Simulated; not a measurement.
# CH4ClGaO at 2 levels of theory: results, times and hardware

CH4ClGaO has 8 atoms, and is taken here as neutral and with spin multiplicity 1. A geometry optimisation at the PBE0-D4/def2-TZVP level (171 basis functions) took 2.9 min, on 4 threads of an Arm Neoverse V1. Every run below took under five minutes.

Neighbour distances at the start include: Ga–O 1.83 Å, Ga–C 1.91 Å, C–O 1.47 Å, Ga–H 1.53 Å. No bond of normal length joins CH3GaO and HCl, which come within 2.13 Å. Geometry optimisation, run with an electronic-structure code. Settings: def2-TZVP (171 functions). PBE0-D4 took 2.9 min on 4 threads of an Arm Neoverse V1. Result: energy −2500.35795 hartree, dipole 2.43 D.

Neighbour distances at the start include: Ga–O 1.91 Å, Ga–C 1.98 Å, C–O 1.39 Å, Ga–H 1.55 Å. No bond of normal length joins CH3GaO and HCl, which come within 2.12 Å. Geometry optimisation, run with an electronic-structure code. Settings: def2-SVP (98 functions). PBE took 83 s on 2 threads of an Arm Neoverse V1. Result: energy −2499.64173 hartree, dipole 3.56 D.

The PBE0-D4/def2-TZVP run was launched with `dft run in.yaml --threads 4 --pin off --events-out ev --progress --plain --max-ram 9574MiB`.

Each time is the wall time of a single run on a shared host, where other jobs can slow it. The times of the program are those of a development build of December 2026. Unless noted, its times include a search for a lower state from other starts. The results hold for the settings shown, and need not be converged.
